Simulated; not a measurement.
Timings for C6H9BSi: r²SCAN and PBE0

C6H9BSi (SMILES Bc1cccc([SiH3])c1) has 17 atoms, and is taken here as neutral and with spin multiplicity 3, which need not be its ground state. A run at the PBE0/def2-SVPD level (236 basis functions) needed 2.1 min, on 2 threads of an Arm Neoverse V2. Every run below took under five minutes.

Neighbour distances include: Si–C 1.89 Å, C–C 1.40 to 1.42 Å, B–C 1.54 Å, Si–H 1.50 to 1.51 Å. Single point, computed with an electronic-structure code. Settings: def2-SVPD (236 functions); unrestricted. PBE0 took 2.1 min on 2 threads of an Arm Neoverse V2. Result: energy −547.53418 hartree.

Another geometry was used too. Neighbour distances include: Si–C 1.89 Å, C–C 1.38 to 1.40 Å, B–C 1.54 Å, Si–H 1.46 to 1.47 Å. Single point, computed with an electronic-structure code. Settings: def2-SVP (161 functions); unrestricted; no search from other starts. r²SCAN-D4 took 14 s on 2 threads of an Arm Neoverse V2. Result: energy −547.77692 hartree.

The PBE0/def2-SVPD run was launched with:
    dft run input.yaml --threads 2 --pin off --max-ram 5220MiB --events-out events.jsonl --progress --plain --runs-dir runs

Each time is the wall time of a single run on a shared host, where other jobs can slow it. The program was a development build of December 2026, and later builds may differ in speed. Unless noted, its times include a search for a lower state from other starts. Results belong to these settings; their convergence is not shown here.
